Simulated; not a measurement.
# The cost of calculations on B24O35

The system is a supercell of composition B24O35. A run at the HSE06 level (59 atoms, 1×1×1 shifted k mesh) needed 31 s, on 8 threads of an Intel Xeon Platinum 8488C (Sapphire Rapids), building on an earlier run.

Cell: 59 atoms, edges of 11.257, 11.257 and 9.429 Å, angles of 131.3°, 131.3° and 84°, 9.29 Å³ per atom. Single points with forces, computed with an electronic-structure code. Settings: no spin polarisation.

| Method | Basis | k mesh | Gap (eV) | Largest force (eV/Å) | Wall time | Hardware | Notes |
| --- | --- | --- | --- | --- | --- | --- | --- |
| PBEsol | PAW (an earlier set), 420 eV | 2×2×2 shifted | 4.41 | 0.082 | 13 s | 8 threads, Intel Xeon Platinum 8488C (Sapphire Rapids) | started from an earlier run; also populations and analysis of states |
| r²SCAN | PAW (an earlier set), 500 eV | 1×1×1 shifted | 5.45 | 0.211 | 7.5 s | 8 threads, Intel Xeon Platinum 8488C (Sapphire Rapids) |  |
| HSE06 | PAW (an earlier set), 420 eV | 1×1×1 shifted | 6.53 | 0.359 | 31 s | 8 threads, Intel Xeon Platinum 8488C (Sapphire Rapids) | started from an earlier run; also populations and analysis of states |
| HSE06 | PAW (an earlier set), 420 eV | 1×1×1 shifted | 6.53 | 0.359 | 9.7 s | 1 × NVIDIA H100 + 2 threads, AMD EPYC 7R13 (Zen 3) | started from an earlier run; also populations and analysis of states |

No ratio to PBEsol is drawn for r²SCAN, HSE06 (CPU) or HSE06 (GPU), since the runs differ in hardware or settings.

The HSE06 (CPU) run was launched with `dft run input.yaml --threads 8 --pin off --max-ram 19783MiB --backend cpu --events-out ev --progress --plain --runs-dir out`.

Each time is the wall time of a single run on a host shared with other jobs, which makes it rough. Other jobs may have used the GPU too. The program was a development build of December 2026, and later builds may differ in speed. Gaps lie between the cell's highest filled and lowest empty level on the k mesh. The 1×1×1 and 2×2×2 meshes are coarse, and a denser one would cost more. Results belong to these settings; their convergence is not shown here.
